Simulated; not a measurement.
GeSiNH5: results and run times by method

GeSiNH5 (SMILES [NH]1[SiH2][GeH2]1) has 8 atoms, and is taken here as neutral and with spin multiplicity 1. A run at the CCSD(T)/def2-TZVPP level (191 basis functions) needed 68 s, on 2 threads of an Arm Neoverse V1.

Neighbour distances include: Ge–Si 2.29 Å, Ge–N 1.87 Å, Si–N 1.70 Å, Ge–H 1.54 Å. Single points, run with an electronic-structure code. Each run used 2 threads of an Arm Neoverse V1.

Method     Basis                       Energy (hartree)  Correlation energy (hartree)  HOMO–LUMO gap (eV)  Dipole (D)  Wall time  Notes
BLYP-D4    def2-TZVPP (191 functions)  −2424.30691       –                             4.39                –           2.4 s
revPBE-D4  def2-TZVPP (191 functions)  −2424.04503       –                             4.49                –           2.2 s
B97M-V     def2-TZVPP (191 functions)  −2423.79795       –                             4.98                –           9.5 s
r²SCAN-D4  def2-TZVPP (191 functions)  −2424.20146       –                             4.98                0.58        5.5 s      also forces
HSE06-D4   def2-TZVPP (191 functions)  −2423.81189       –                             5.71                –           3.9 s
PBE0-D4    def2-TZVPP (191 functions)  −2423.82138       –                             6.47                –           3.1 s
ωB97X-V    def2-TZVPP (191 functions)  −2424.01190       –                             10.65               –           9.0 s
B2PLYP     def2-TZVPP (191 functions)  −2423.73007       –                             –                   –           6.0 s      15 frozen orbitals
MP2        def2-QZVPP (366 functions)  −2422.60213       −0.87819                      –                   –           22 s       15 frozen orbitals
RPA@PBE    def2-TZVPP (191 functions)  −2422.59454       −0.98157                      –                   –           5.5 s      15 frozen orbitals
CCSD(T)    def2-TZVPP (191 functions)  −2422.31280       −0.64280                      –                   –           68 s       15 frozen orbitals

With matching settings and hardware, B2PLYP/def2-TZVPP took about 2.5 times as long as BLYP-D4/def2-TZVPP, RPA@PBE/def2-TZVPP about 2.3 times and CCSD(T)/def2-TZVPP about 29 times. No ratio to BLYP-D4/def2-TZVPP is drawn for r²SCAN-D4/def2-TZVPP or MP2/def2-QZVPP, since the runs differ in settings.

The CCSD(T)/def2-TZVPP run was launched with:
    dft run in.yaml --threads 2 --pin off --events-out ev --progress --plain --max-ram 4352MiB

Each time is the wall time of a single run on a host shared with other jobs, which makes it rough. The times of the program are those of a development build of December 2026. Unless noted, its times include a search for a lower state from other starts. The results hold for the settings shown, and need not be converged.
